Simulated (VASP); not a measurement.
# What LDA and r²SCAN cost for LuBi3

The system is a crystal of composition LuBi3. A relaxation of cell and atoms at the r²SCAN level (4 atoms, 5×5×5 k mesh) finished in 12 min in VASP, with 1 MPI rank on an Intel Xeon.

Starting cell: 4 atoms, space group Pm-3m, edges of 4.940 Å, angles of 90°, 30.15 Å³ per atom. Relaxations of cell and atoms, computed with VASP 6.6.1. Settings: a 5×5×5 k mesh; no spin polarisation. Each one ran with 1 MPI rank on an Intel Xeon.
- LDA (plane waves to 600 eV with PAW (Bi_d, Lu)): 3.6 min; relaxed volume 27.87 Å³/atom, no gap
- PBEsol (plane waves to 600 eV with PAW (Bi_d, Lu)): 3.0 min; relaxed volume 28.61 Å³/atom, no gap
- r²SCAN (plane waves to 660 eV with PAW (Bi_d, Lu)): 12 min; relaxed volume 29.50 Å³/atom, no gap

No ratio to LDA is drawn for r²SCAN, since the runs differ in settings. The time of r²SCAN includes a first relaxation with PBE, which took 3.0 min.

Each step of the r²SCAN run was launched with `mpirun -np 1 vasp_std > vasp.out`.

Each time is the wall time of a single run on a host shared with other jobs, which makes it rough. Results belong to these settings; their convergence is not shown here.
